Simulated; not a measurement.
What BLYP and CCSD(T) cost for HSe

HSe (SMILES [SeH-]) has 2 atoms, and is taken here with a charge of −1 and with spin multiplicity 1. A run at the CCSD(T)/def2-QZVPPD level (131 basis functions) needed 4.5 s, on 2 threads of an AMD EPYC 7R13 (Zen 3). Every run below took under ten seconds.

Neighbour distances: Se–H 1.47 Å. Single points, run with an electronic-structure code. Each one ran with 2 threads of an AMD EPYC 7R13 (Zen 3).

Method     Basis                        Energy (hartree)  Correlation energy (hartree)  HOMO–LUMO gap (eV)  Wall time  Notes
BLYP-D4    def2-TZVPPD (74 functions)   −2402.23658       –                             3.21                0.35 s
revPBE-D4  def2-TZVPPD (74 functions)   −2402.00264       –                             3.20                0.36 s
B97M-V     def2-TZVPPD (74 functions)   −2401.75886       –                             3.48                1.0 s
r²SCAN-D4  def2-TZVPPD (74 functions)   −2402.18589       –                             3.99                0.86 s     also forces
HSE06-D4   def2-TZVPPD (74 functions)   −2401.91566       –                             3.98                0.51 s
LC-ωPBE    def2-TZVPPD (74 functions)   −2401.86992       –                             8.04                0.45 s
PBE0-D4    def2-TZVPPD (74 functions)   −2401.91297       –                             4.63                0.40 s
PBE-QIDH   def2-TZVPPD (74 functions)   −2401.59522       –                             –                   0.70 s     9 frozen orbitals
RPA@PBE    def2-TZVPPD (74 functions)   −2400.88121       −0.44316                      –                   0.71 s     9 frozen orbitals
CCSD(T)    def2-TZVPPD (74 functions)   −2400.76269       −0.30786                      –                   0.80 s     9 frozen orbitals
CCSD(T)    def2-QZVPPD (131 functions)  −2401.09586       −0.59414                      –                   4.5 s      9 frozen orbitals

No ratio to BLYP-D4/def2-TZVPPD is drawn for the higher levels, because of different settings or a very short run. The highest filled level lies above zero in at least one run, where the extra charge is then held only by the finite basis.

The CCSD(T)/def2-QZVPPD run was launched with:
    dft run in.yaml --threads 2 --pin off --events-out ev --progress --plain --max-ram 20480MiB --backend cpu

Each time is the wall time of a single run on a shared host, where other jobs can slow it. The program was a development build of December 2026, and later builds may differ in speed. Unless noted, its times include a search for a lower state from other starts. Results belong to these settings; their convergence is not shown here.
